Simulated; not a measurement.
# Timings for C3H9Ge: BLYP, CCSD(T) and more

C3H9Ge has 13 atoms, and is taken here with a charge of −1 and with spin multiplicity 1. A run at the CCSD(T)/def2-SVPD level (170 basis functions) finished in 80 s, on 2 threads of an Arm Neoverse V1, building on an earlier run.

Neighbour distances: Ge–C 2.07 Å, C–H 1.10 to 1.11 Å. Single points, computed with an electronic-structure code. Settings: no search from other starts; started from an earlier run. Each one ran with 2 threads of an Arm Neoverse V1.

| Method | Basis | Energy (hartree) | Correlation energy (hartree) | HOMO–LUMO gap (eV) | Wall time | Notes |
| --- | --- | --- | --- | --- | --- | --- |
| BLYP-D4 | def2-TZVPD (246 functions) | −2196.80008 | – | 2.59 | 6.0 s |  |
| revPBE-D4 | def2-TZVPD (246 functions) | −2196.63482 | – | 2.60 | 4.6 s |  |
| B97M-V | def2-TZVPD (246 functions) | −2196.40938 | – | 2.86 | 20 s |  |
| r²SCAN-D4 | def2-TZVPD (246 functions) | −2196.71273 | – | 3.33 | 9.0 s |  |
| HF | def2-TZVPD (246 functions) | −2194.23415 | – | 7.54 | 3.5 s |  |
| B3LYP-D4 | def2-TZVPD (246 functions) | −2196.87656 | – | 3.69 | 7.0 s |  |
| HSE06-D4 | def2-TZVPD (246 functions) | −2196.38253 | – | 3.30 | 7.5 s |  |
| ωB97M-V | def2-TZVPD (246 functions) | −2196.59833 | – | 6.84 | 22 s |  |
| PBE-QIDH | def2-TZVPD (246 functions) | −2196.03161 | – | – | 12 s | 12 frozen orbitals |
| MP2 | def2-TZVPD (246 functions) | −2195.03785 | −0.80368 | – | 8.0 s | 12 frozen orbitals |
| RPA@PBE | def2-TZVPD (246 functions) | −2195.50781 | −1.32847 | – | 12 s | 12 frozen orbitals |
| CCSD(T) | def2-SVPD (170 functions) | −2194.64181 | −0.79764 | – | 80 s | 12 frozen orbitals |

No ratio to BLYP-D4/def2-TZVPD is drawn for the higher levels, because of different settings or a start from an earlier run. The highest filled level lies above zero in at least one run, where the extra charge is then held only by the finite basis.

The CCSD(T)/def2-SVPD run was launched with `dft run in.yaml --threads 2 --pin off --events-out ev --progress --plain --max-ram 4352MiB`.

Times are wall-clock times, each measured once on a host shared with other jobs, which makes it rough. The program was a development build of December 2026, and later builds may differ in speed. Results belong to these settings; their convergence is not shown here.
